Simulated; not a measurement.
# C2HO at 2 levels of theory: results, times and hardware

C2HO has 4 atoms, and is taken here with a charge of −1 and with spin multiplicity 1. A geometry optimisation at the PBE0-D4/6-31G level (29 basis functions) needed 8.5 s, on 1 thread of an Arm Neoverse V1. Every run below took under ten seconds.

Neighbour distances at the start: C–O 1.24 Å, C–C 1.22 Å, C–H 1.09 Å. Geometry optimisation, computed with an electronic-structure code. Settings: 6-31G (29 functions). PBE0-D4 took 8.5 s on 1 thread of an Arm Neoverse V1. Result: energy −151.75953 hartree.

Neighbour distances at the start: C–O 1.22 Å, C–C 1.26 Å, C–H 1.06 Å. Geometry optimisation, computed with an electronic-structure code. Settings: def2-SVPD (71 functions). PBE-D4 took 6.5 s on 2 threads of an Arm Neoverse V2. Result: energy −151.73395 hartree.

The PBE0-D4/6-31G run was launched with `dft run input.yaml --threads 1 --pin off --max-ram 2048MiB --backend cpu --events-out ev --progress --plain --runs-dir out`.

Times are wall-clock times, each measured once on a host shared with other jobs, which makes it rough. The program was a development build of December 2026, and later builds may differ in speed. Unless noted, its times include a search for a lower state from other starts. Results belong to these settings; their convergence is not shown here.
